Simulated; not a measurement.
# What PBE and MP2 cost for CCl3

CCl3 has 4 atoms, and is taken here with a charge of +1 and with spin multiplicity 3, which need not be its ground state. A run at the MP2/def2-QZVPP level (251 basis functions) finished in 2.6 min, on 4 threads of an Intel Xeon at 2.5 GHz (Skylake/Cascade Lake). Every run below took under five minutes.

Neighbour distances: C–Cl 1.69 Å. Single points, computed with an electronic-structure code. Settings: unrestricted. Each run used 4 threads of an Intel Xeon at 2.5 GHz (Skylake/Cascade Lake).

| Method | Basis | Energy (hartree) | Correlation energy (hartree) | Wall time | Notes |
| --- | --- | --- | --- | --- | --- |
| LDA | def2-TZVPP | −1413.49921 | – | 3.2 s |  |
| PBE-D4 | def2-TZVPP | −1417.70249 | – | 5.8 s |  |
| r²SCAN-D4 | def2-TZVPP | −1418.18342 | – | 8.5 s |  |
| B3LYP-D4 | def2-TZVPP | −1418.33219 | – | 6.8 s |  |
| PBE0-D4 | def2-SVP (68 functions) | −1417.26308 | – | 2.2 s |  |
| ωB97M-V | def2-TZVPP | −1418.18995 | – | 38 s |  |
| B2PLYP | def2-TZVPP | −1417.85555 | – | 19 s | 16 frozen orbitals |
| MP2 | def2-QZVPP (251 functions) | −1416.71801 | −0.73398 | 2.6 min | 16 frozen orbitals |
| CCSD(T) | def2-TZVPP | −1416.71560 | −0.77227 | 1.9 min | 16 frozen orbitals |

No ratio to PBE-D4/def2-TZVPP is drawn for the higher levels, because of different settings or searches for a lower state. The T1 diagnostic reaches 0.075, so coupled cluster is less dependable here than usual.

The MP2/def2-QZVPP run was launched with `dft run input.yaml --threads 4 --pin off --max-ram 10240MiB --backend cpu --events-out ev --progress --plain --runs-dir out`.

Times are wall-clock times, each measured once on a shared host, where other jobs can slow it. The program was a development build of December 2026, and later builds may differ in speed. Unless noted, its times include a search for a lower state from other starts. Results belong to these settings; their convergence is not shown here.
